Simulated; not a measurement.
How long does PBE0 take for Ti2S2?

Ti2S2 has 4 atoms, and is taken here as neutral and with spin multiplicity 5, which need not be its ground state. A run at the PBE0-D4/def2-TZVP level (164 basis functions) took 29 s, on 4 threads of an Arm Neoverse V1, building on an earlier run.

Neighbour distances: Ti–Ti 2.48 Å, Ti–S 2.31 Å. Single points, run with an electronic-structure code. Settings: unrestricted; no search from other starts. Hardware for each run: 4 threads of an Arm Neoverse V1.

Method      Basis                      Energy (hartree)  Wall time  Notes
PBE-D4      def2-TZVP (164 functions)  −2494.66162       12 s       started from an earlier run
revPBE-D4   def2-TZVP (164 functions)  −2495.10612       12 s       started from an earlier run
r²SCAN-D4   def2-TZVP (164 functions)  −2495.32019       36 s       started from an earlier run
HF          STO-3G (54 functions)      −2465.96979       1.1 s
PBE0-D4     def2-TZVP (164 functions)  −2494.74052       29 s       started from an earlier run
r²SCANh-D4  def2-TZVP (164 functions)  −2495.28711       2.1 min    started from an earlier run

No ratio to PBE-D4/def2-TZVP is drawn for r²SCAN-D4/def2-TZVP, PBE0-D4/def2-TZVP or r²SCANh-D4/def2-TZVP, because of a start from an earlier run.

The PBE0-D4/def2-TZVP run was launched with:
    dft run in.yaml --threads 4 --pin off --events-out ev --progress --plain --max-ram 4787MiB

Each time is the wall time of a single run on a host shared with other jobs, which makes it rough. The program was a development build of December 2026, and later builds may differ in speed. Results belong to these settings; their convergence is not shown here.
